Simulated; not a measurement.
# Timings for PNH3S: HF and r²SCAN

PNH3S (SMILES [NH-]PS) has 6 atoms, and is taken here with a charge of −1 and with spin multiplicity 1. A run at the r²SCAN-D4/def2-SVPD level (95 basis functions) took 2.3 s, on 1 thread of an Arm Neoverse V1. Every run below took under ten seconds.

Neighbour distances include: P–S 2.27 Å, P–N 1.57 Å, S–H 1.32 Å, P–H 1.44 Å. Single points, computed with an electronic-structure code. Each run used 1 thread of an Arm Neoverse V1.
- r²SCAN-D4 (def2-SVPD, 95 functions; no search from other starts): 2.3 s; energy −795.78388 hartree
- HF (STO-3G, 26 functions): 0.12 s; energy −785.32741 hartree

No cost ratio is given, since the runs differ in settings.

The r²SCAN-D4/def2-SVPD run was launched with `dft run input.yaml --threads 1 --pin off --max-ram 2610MiB --events-out events.jsonl --progress --plain --runs-dir runs`.

Times are wall-clock times, each measured once on a host shared with other jobs, which makes it rough. The program was a development build of December 2026, and later builds may differ in speed. Unless noted, its times include a search for a lower state from other starts. The results hold for the settings shown, and need not be converged.
